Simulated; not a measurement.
# Timings for Zn64Se65: PBE, HSE06 and more

The system is a supercell of composition Zn64Se65 with a charge of −1 per cell. A run at the HSE06 level (129 atoms, 1×1×1 k mesh) finished in 4.2 min, on one NVIDIA H100 GPU and 4 threads of an AMD EPYC 7R13 (Zen 3), building on an earlier run.

Cell: 129 atoms, edges of 16.023 Å, angles of 60°, 22.55 Å³ per atom. Single points with forces, computed with an electronic-structure code. Settings: spin-polarised; total moment held. Hardware for each run: one NVIDIA H100 GPU and 4 threads of an AMD EPYC 7R13 (Zen 3).

| Method | Basis | k mesh | Gap (eV) | Largest force (eV/Å) | Net moment (μB) | Wall time | Notes |
| --- | --- | --- | --- | --- | --- | --- | --- |
| PBE | PAW (an earlier set), 420 eV | 1×1×1 | 0.02 | 0.189 | 1.00 | 9.1 s | started from an earlier run |
| r²SCAN | PAW (an earlier set), 500 eV | 1×1×1 shifted | 0.02 | 0.351 | 1.00 | 16 s |  |
| HSE06 | PAW (an earlier set), 420 eV | 1×1×1 | – | 0.318 | – | 4.2 min | started from an earlier run; also populations, field gradients and analysis of states |

No ratio to PBE is drawn for r²SCAN or HSE06, since the runs differ in settings. At one k point in this cell, the results of HSE06 may be off.

Each time is the wall time of a single run on a shared host, where other jobs can slow it. Other jobs may have used the GPU too. The times of the program are those of a development build of December 2026. With spin, its times can include a search for a lower state. Gaps lie between the cell's highest filled and lowest empty level on the k mesh. Results belong to these settings; their convergence is not shown here.
